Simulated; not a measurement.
# Si13H20: results and run times by method

Si13H20 has 33 atoms, and is taken here with a charge of −1 and with spin multiplicity 2. A run at the PBE0-D4/def2-TZVP level (601 basis functions) needed 15 s, on one NVIDIA H100 GPU and 2 threads of an AMD EPYC 7R13 (Zen 3). Every run below took under a minute.

Neighbour distances: Si–Si 2.35 to 2.36 Å, Si–H 1.51 Å. Single points, computed with an electronic-structure code. Settings: def2-TZVP (601 functions); unrestricted; no search from other starts; density fitting. Each one ran with one NVIDIA H100 GPU and 2 threads of an AMD EPYC 7R13 (Zen 3).

| Method | Energy (hartree) | Wall time | Notes |
| --- | --- | --- | --- |
| PBE-D4 | −3773.78881 | 20 s | started from an earlier run |
| PBE0-D4 | −3774.15986 | 15 s |  |
| r²SCAN0-D4 | −3775.30835 | 25 s | started from an earlier run |

No ratio to PBE-D4 is drawn for PBE0-D4 or r²SCAN0-D4, because of different settings or a start from an earlier run. The highest filled level lies above zero in at least one run, where the extra charge is then held only by the finite basis.

The PBE0-D4 run was launched with `dft run in.yaml --threads 2 --pin off --events-out ev --progress --plain --max-ram 32768MiB --backend cuda --devices 0, --max-vram 18GiB`.

Times are wall-clock times, each measured once on a shared host, where other jobs can slow it. Other jobs may have used the GPU too. The program was a development build of December 2026, and later builds may differ in speed. Results belong to these settings; their convergence is not shown here.
